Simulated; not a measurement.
How long does CCSD(T) take for TaHSOCl2?

TaHSOCl2 (SMILES [OH][Ta](=[S])([Cl])[Cl]) has 6 atoms, and is taken here as neutral and with spin multiplicity 1. A run at the CCSD(T)/def2-TZVPP level (227 basis functions) finished in 2.0 min, on 4 threads of an AMD EPYC 7B13 (Zen 3). Every run below took under five minutes.

Neighbour distances: Ta–Cl 2.29 Å, Ta–S 2.15 Å, Ta–O 1.87 Å, O–H 0.96 Å. Single points, run with an electronic-structure code. Settings: core potential. Each one ran with 4 threads of an AMD EPYC 7B13 (Zen 3).

Method     Basis                       Energy (hartree)  Correlation energy (hartree)  HOMO–LUMO gap (eV)  Dipole (D)  Wall time  Notes
BLYP-D4    def2-TZVPP (227 functions)  −1451.77927       –                             3.70                –           2.0 s
revPBE-D4  def2-TZVPP (227 functions)  −1451.60541       –                             3.77                –           1.9 s
B97M-V     def2-TZVPP (227 functions)  −1451.43569       –                             4.21                –           7.5 s
r²SCAN-D4  def2-TZVPP (227 functions)  −1451.70707       –                             4.13                2.42        4.5 s      also forces
HF         def2-SVPD (147 functions)   −1448.15486       –                             –                   –           2.9 s      no search from other starts
BHLYP-D4   def2-TZVPP (227 functions)  −1451.63231       –                             7.55                –           3.5 s
HSE06-D4   def2-TZVPP (227 functions)  −1451.23560       –                             4.88                –           3.3 s
PBE0-D4    def2-TZVPP (227 functions)  −1451.26225       –                             5.65                –           3.0 s
B2PLYP     def2-TZVPP (227 functions)  −1451.25269       –                             –                   –           5.0 s      16 frozen orbitals
MP2        def2-QZVPP (378 functions)  −1450.07319       −1.32632                      –                   –           11 s       16 frozen orbitals
RPA@PBE    def2-TZVPP (227 functions)  −1450.44676       −1.82318                      –                   –           4.2 s      16 frozen orbitals
CCSD(T)    def2-TZVPP (227 functions)  −1449.98151       −1.27536                      –                   –           2.0 min    16 frozen orbitals

At the same numerical settings on the same kind of machine, B2PLYP/def2-TZVPP took about 2.5 times as long as BLYP-D4/def2-TZVPP, RPA@PBE/def2-TZVPP about 2.1 times and CCSD(T)/def2-TZVPP about 62 times. No ratio to BLYP-D4/def2-TZVPP is drawn for r²SCAN-D4/def2-TZVPP or MP2/def2-QZVPP, since the runs differ in settings.

The CCSD(T)/def2-TZVPP run was launched with:
    dft run in.yaml --threads 4 --pin off --events-out ev --progress --plain --max-ram 10444MiB

Each time is the wall time of a single run on a shared host, where other jobs can slow it. The program was a development build of December 2026, and later builds may differ in speed. Unless noted, its times include a search for a lower state from other starts. The results hold for the settings shown, and need not be converged.
